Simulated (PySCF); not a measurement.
C8H5NS: results and run times by method

C8H5NS (SMILES C#Cc1csc2cc[nH]c12) has 15 atoms, and is taken here as neutral and with spin multiplicity 1. An NMR calculation at the PBE0/pcSseg-1 level (202 basis functions) finished in 42 s in PySCF, on 1 thread of an Arm Neoverse V1. Every run below took under five minutes.

Neighbour distances include: C–S 1.73 Å, C–N 1.36 to 1.37 Å, C–C 1.20 to 1.42 Å, N–H 1.01 Å. NMR calculation with field gradients and fields on a grid, computed with PySCF 2.14.0 (with in-house routines). Settings: pcSseg-1 (202 functions); density fitting. PBE0 took 42 s on 1 thread of an Arm Neoverse V1. Result: mean C shielding 71.3 ppm, mean H shielding 25.35 ppm, HOMO–LUMO gap 5.15 eV.

Another geometry was used too. Neighbour distances include: C–S 1.73 Å, C–N 1.36 to 1.37 Å, C–C 1.21 to 1.43 Å, N–H 1.01 Å. TDDFT calculation with polarisability, run with PySCF 2.14.0 (with in-house routines). Settings: def2-SVPD (247 functions); density fitting; continuum solvent, chloroform. ωB97X-D (6 singlets) took 2.1 min on 1 thread of an Intel Xeon at 2.5 GHz. Result: lowest singlet excitation 4.70 eV, HOMO–LUMO gap 8.38 eV.

Each time is the wall time of a single run on a shared host, where other jobs can slow it. The results hold for the settings shown, and need not be converged.
